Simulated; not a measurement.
# What HF and r²SCAN cost for CBrISi

CBrISi (SMILES [Si]=C(Br)I) has 4 atoms, and is taken here as neutral and with spin multiplicity 1. A run at the r²SCAN-D4/def2-SVP level (90 basis functions) needed 1.4 s, on 1 thread of an Intel Xeon 6975P-C (Granite Rapids). Every run below took under ten seconds.

Neighbour distances: C–I 2.16 Å, C–Br 1.93 Å, Si–C 1.78 Å. Single points, run with an electronic-structure code. Each run used 1 thread of an Intel Xeon 6975P-C (Granite Rapids).

| Method | Basis | Energy (hartree) | Wall time | Notes |
| --- | --- | --- | --- | --- |
| r²SCAN-D4 | def2-SVP (90 functions) | −3198.98953 | 1.4 s | no search from other starts; core potential |
| HF | STO-3G (59 functions) | −9718.25383 | 0.72 s |  |

No cost ratio is given, since the runs differ in settings.

The r²SCAN-D4/def2-SVP run was launched with `dft run input.yaml --threads 1 --pin off --max-ram 2610MiB --events-out events.jsonl --progress --plain --runs-dir runs`.

Each time is the wall time of a single run on a host shared with other jobs, which makes it rough. The program was a development build of December 2026, and later builds may differ in speed. Unless noted, its times include a search for a lower state from other starts. Results belong to these settings; their convergence is not shown here.
